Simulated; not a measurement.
# The cost of calculations on UHfN2

The system is a crystal of composition UHfN2. A run at the HSE06-D3(BJ) level (4 atoms, 6×6×6 k mesh) finished in 2.3 min, on 4 threads of an Arm Neoverse V1, building on an earlier run.

Cell: 4 atoms, space group R-3m, edges of 6.092 Å, angles of 31.4°, 13.64 Å³ per atom. Single points with forces, stress and populations, computed with an electronic-structure code. Settings: plane waves to 420 eV with PAW; a 6×6×6 k mesh; spin-polarised. Each one ran with 4 threads of an Arm Neoverse V1.

| Method | Gap (eV) | Pressure (GPa) | Largest force (eV/Å) | Net moment (μB) | Wall time | Notes |
| --- | --- | --- | --- | --- | --- | --- |
| PBE | none | −8.8 | 0.805 | 1.82 | 4.8 s | also fields on a grid |
| HSE06-D3(BJ) | none | −15.5 | 0.320 | 2.25 | 2.3 min | started from an earlier run; also DOS |

No cost ratio is given, since the runs differ in settings.

The starting cell is the same as above. Relaxation at fixed volume, computed with an electronic-structure code. Further output: populations. Settings: plane waves to 500 eV with PAW; an 8×8×8 k mesh; spin-polarised; started from an earlier run. r²SCAN-D3(BJ)-ATM+U (U = 2 eV on U) took 5.1 min on 4 threads of an Arm Neoverse N1. Result: no gap, net moment 2.20 μB.

The HSE06-D3(BJ) run was launched with `dft run input.yaml --threads 4 --pin off --max-ram 6144MiB --backend cpu --events-out ev --progress --plain --runs-dir out`.

Times are wall-clock times, each measured once on a shared host, where other jobs can slow it. The times of the program are those of a development build of December 2026. With spin, its times can include a search for a lower state. Some runs may not have reached the lowest state. Results belong to these settings; their convergence is not shown here.
